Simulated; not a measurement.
# What PBE0 and CCSD(T) cost for CH5AlFSi

CH5AlFSi has 9 atoms, and is taken here with a charge of +1 and with spin multiplicity 1. A run at the CCSD(T)/def2-SVP level (89 basis functions) needed 3.6 s, on 1 thread of an Intel Xeon 6975P-C (Granite Rapids). Every run below took under ten seconds.

Neighbour distances include: Al–Si 2.76 Å, Si–F 1.86 Å, Al–F 1.87 Å, Si–C 1.87 Å. Single points, computed with an electronic-structure code. Each one ran with 1 thread of an Intel Xeon 6975P-C (Granite Rapids).
- PBE0 (def2-TZVPD, 208 functions; also forces): 6.6 s; energy −672.37053 hartree, HOMO–LUMO gap 7.24 eV
- MP2 (def2-TZVPP, 216 functions; 12 frozen orbitals): 4.2 s; energy −671.57810 hartree, correlation energy −0.60413 hartree
- CCSD(T) (def2-SVP, 89 functions; 12 frozen orbitals): 3.6 s; energy −671.14266 hartree, correlation energy −0.52567 hartree

No ratio to PBE0/def2-TZVPD is drawn for MP2/def2-TZVPP or CCSD(T)/def2-SVP, since the runs differ in settings.

The CCSD(T)/def2-SVP run was launched with `dft run input.yaml --threads 1 --pin off --max-ram 2610MiB --events-out events.jsonl --progress --plain --runs-dir runs`.

Times are wall-clock times, each measured once on a host shared with other jobs, which makes it rough. The program was a development build of December 2026, and later builds may differ in speed. Unless noted, its times include a search for a lower state from other starts. Results belong to these settings; their convergence is not shown here.
